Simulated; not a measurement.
How long does r²SCAN take for Si3PH3?

Si3PH3 (SMILES [Si]=[Si]=P[SiH3]) has 7 atoms, and is taken here as neutral and with spin multiplicity 1. A run at the r²SCAN-D4/def2-SVP level (87 basis functions) finished in 2.6 s, on 1 thread of an Arm Neoverse V2. Every run below took under ten seconds.

Neighbour distances: Si–P 2.13 to 2.21 Å, Si–Si 2.19 Å, Si–H 1.46 to 1.47 Å. Single points, run with an electronic-structure code. Hardware for each run: 1 thread of an Arm Neoverse V2.

Method     Basis                    Energy (hartree)  HOMO–LUMO gap (eV)  Wall time  Notes
r²SCAN-D4  def2-SVP (87 functions)  −1211.03795       0.22                2.6 s      no search from other starts
HF         STO-3G (39 functions)    −1195.25675       –                   0.46 s

No cost ratio is given, since the runs differ in settings.

The r²SCAN-D4/def2-SVP run was launched with:
    dft run input.yaml --threads 1 --pin off --max-ram 2610MiB --events-out events.jsonl --progress --plain --runs-dir runs

Each time is the wall time of a single run on a host shared with other jobs, which makes it rough. The program was a development build of December 2026, and later builds may differ in speed. Unless noted, its times include a search for a lower state from other starts. Results belong to these settings; their convergence is not shown here.
